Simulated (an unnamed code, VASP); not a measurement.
Ba4ZrSn3O12: results and run times by method

The system is a periodic cell of composition Ba4ZrSn3O12. A run at the HSE06 level (40 atoms, 1×1×1 k mesh) needed 2.7 min in VASP, on one NVIDIA H100 GPU and 1 MPI rank on an AMD EPYC 7R13 (Zen 3).

Cell: 40 atoms, edges of 8.270 Å, angles of 90°, 14.14 Å³ per atom. Single point with forces and stress, run with VASP 6.6.1. Settings: plane waves to 520 eV with PAW (Ba_sv, O, Sn_d, Zr_sv); a 1×1×1 k mesh; no spin polarisation. HSE06 (PRECFOCK = Fast) took 2.7 min on one NVIDIA H100 GPU and 1 MPI rank on an AMD EPYC 7R13 (Zen 3). Result: gap 4.38 eV, pressure 1.6 GPa, largest force 0.192 eV/Å.

The time of HSE06 includes a first step with PBE, which took 36 s.

Starting cell: 40 atoms, space group P1, edges of 8.267 Å, angles of 90°, 14.12 Å³ per atom. Relaxation of the atoms and part of the cell, run with the unnamed code. Further output: populations. Settings: plane waves to 420 eV with PAW; a 1×1×1 shifted k mesh; no spin polarisation; symmetry off; PBEsol. Result: relaxed volume 14.14 Å³/atom, gap 3.72 eV.

Each step of the HSE06 run was launched with:
    mpirun -np 1 vasp_gam > vasp.out

Times are wall-clock times, each measured once on a shared host, where other jobs can slow it. Other jobs may have used the GPU too. Gaps are read on the k mesh, which can miss the band edges. The 1×1×1 mesh is coarse, and a denser one would cost more. Results belong to these settings; their convergence is not shown here.
